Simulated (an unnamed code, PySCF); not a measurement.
# C5H8BFSi: results and run times by method

C5H8BFSi (SMILES C=C(C)C#C[SiH2]BF) has 16 atoms, and is taken here as neutral and with spin multiplicity 1. A run at the CCSD(T)/def2-SVP level (156 basis functions) finished in 45 s in the unnamed code, on 4 threads of an Arm Neoverse V1.

Neighbour distances include: Si–C 1.83 Å, B–Si 2.04 Å, B–F 1.32 Å, C–C 1.22 to 1.51 Å. Single points, run with the unnamed code. Hardware for each run: 4 threads of an Arm Neoverse V1.

| Method | Basis | Energy (hartree) | Correlation energy (hartree) | Wall time | Notes |
| --- | --- | --- | --- | --- | --- |
| MP2 | def2-TZVPP (371 functions) | −608.41658 | −1.25336 | 13 s | 12 frozen orbitals |
| CCSD(T) | def2-SVP (156 functions) | −607.81523 | −1.12188 | 45 s | 12 frozen orbitals |

No ratio is drawn from the two times, since the runs differ in settings.

Another geometry was used too. Neighbour distances include: Si–C 1.85 Å, B–Si 1.98 Å, B–F 1.32 Å, C–C 1.21 to 1.50 Å. NMR calculation with field gradients, computed with PySCF 2.14.0 (with in-house routines). Settings: pcSseg-1 (183 functions); density fitting; PBE0. Result: mean C shielding 86.4 ppm, mean H shielding 27.64 ppm, HOMO–LUMO gap 5.11 eV.

Another geometry was used too. Neighbour distances include: Si–C 1.85 Å, B–Si 1.98 Å, B–F 1.32 Å, C–C 1.21 to 1.51 Å. Single point, run with the unnamed code. Settings: def2-SVP (156 functions); no search from other starts. r²SCAN-D4 took 2.3 s on 4 threads of an Arm Neoverse V1. Result: energy −608.94364 hartree.

The CCSD(T)/def2-SVP run was launched with `dft run input.yaml --threads 4 --pin off --max-ram 7830MiB --events-out events.jsonl --progress --plain --runs-dir runs`.

Each time is the wall time of a single run on a host shared with other jobs, which makes it rough. The times of the unnamed code are those of a development build of December 2026. Unless noted, its times include a search for a lower state from other starts. Results belong to these settings; their convergence is not shown here.
